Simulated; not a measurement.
The cost of calculations on Sn3

Sn3 has 3 atoms, and is taken here as neutral and with spin multiplicity 1. A run at the PBE0-D4/def2-TZVP level (150 basis functions) finished in 2.2 s, on 4 threads of an Arm Neoverse V1, building on an earlier run. Every run below took under ten seconds.

Neighbour distances: Sn–Sn 2.82 Å. Single points, computed with an electronic-structure code. Settings: def2-TZVP (150 functions); no search from other starts; core potential; started from an earlier run. Each one ran with 4 threads of an Arm Neoverse V1.

Method     Energy (hartree)  HOMO–LUMO gap (eV)  Wall time
PBE-D4     −642.95291        0.86                1.3 s
r²SCAN-D4  −643.17598        1.01                3.0 s
PBE0-D4    −642.95627        1.96                2.2 s

No ratio to PBE-D4 is drawn for r²SCAN-D4 or PBE0-D4, because of a start from an earlier run.

The PBE0-D4 run was launched with:
    dft run in.yaml --threads 4 --pin off --events-out ev --progress --plain --max-ram 3916MiB

Each time is the wall time of a single run on a shared host, where other jobs can slow it. The times of the program are those of a development build of December 2026. The results hold for the settings shown, and need not be converged.
